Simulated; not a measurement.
# CH6AlSi: results and run times by method

CH6AlSi (SMILES [CH3][Al][SiH3]) has 9 atoms, and is taken here as neutral and with spin multiplicity 2. A run at the CCSD(T)/def2-QZVPP level (377 basis functions) took 25 s, on one NVIDIA H100 GPU and 2 threads of an AMD EPYC 7R13 (Zen 3). Every run below took under a minute.

Neighbour distances: Al–Si 2.48 Å, Al–C 1.97 Å, Si–H 1.49 Å, C–H 1.09 to 1.10 Å. Single points, run with an electronic-structure code. Settings: unrestricted.

| Method | Basis | Energy (hartree) | Correlation energy (hartree) | Dipole (D) | Wall time | Hardware | Notes |
| --- | --- | --- | --- | --- | --- | --- | --- |
| LDA | def2-TZVPP (199 functions) | −570.98436 | – | – | 1.7 s | 2 threads, AMD EPYC 7R13 (Zen 3) |  |
| BLYP-D4 | def2-TZVPP (199 functions) | −573.60184 | – | – | 2.8 s | 2 threads, AMD EPYC 7R13 (Zen 3) |  |
| B97M-V | def2-TZVPP (199 functions) | −573.48572 | – | – | 10 s | 2 threads, AMD EPYC 7R13 (Zen 3) |  |
| r²SCAN-D4 | def2-TZVPP (199 functions) | −573.53915 | – | 1.22 | 6.0 s | 2 threads, AMD EPYC 7R13 (Zen 3) | also forces |
| HSE06-D4 | def2-TZVPP (199 functions) | −573.31899 | – | – | 4.3 s | 2 threads, AMD EPYC 7R13 (Zen 3) |  |
| PBE0-D4 | def2-TZVPP (199 functions) | −573.33505 | – | – | 4.7 s | 2 threads, AMD EPYC 7R13 (Zen 3) |  |
| ωB97X-V | def2-TZVPP (199 functions) | −573.51658 | – | – | 12 s | 2 threads, AMD EPYC 7R13 (Zen 3) |  |
| B2PLYP | def2-TZVPP (199 functions) | −573.33433 | – | – | 6.0 s | 2 threads, AMD EPYC 7R13 (Zen 3) | 11 frozen orbitals |
| RPA@PBE | def2-TZVPP (199 functions) | −572.88089 | −0.71495 | – | 6.5 s | 2 threads, AMD EPYC 7R13 (Zen 3) | 11 frozen orbitals |
| CCSD(T) | def2-TZVPP (199 functions) | −572.63796 | −0.43095 | – | 5.5 s | 1 × NVIDIA H100 + 2 threads, AMD EPYC 7R13 (Zen 3) | 11 frozen orbitals |
| CCSD(T) | def2-QZVPP (377 functions) | −572.67688 | −0.45208 | – | 25 s | 1 × NVIDIA H100 + 2 threads, AMD EPYC 7R13 (Zen 3) | 11 frozen orbitals |

No ratio to LDA/def2-TZVPP is drawn for the higher levels, because of different hardware or settings or searches for a lower state.

The CCSD(T)/def2-QZVPP run was launched with `dft run in.yaml --threads 2 --pin off --events-out ev --progress --plain --max-ram 32768MiB --backend cuda --devices 0, --max-vram 18GiB`.

Times are wall-clock times, each measured once on a host shared with other jobs, which makes it rough. Other jobs may have used the GPU too. The times of the program are those of a development build of December 2026. Unless noted, its times include a search for a lower state from other starts. Results belong to these settings; their convergence is not shown here.
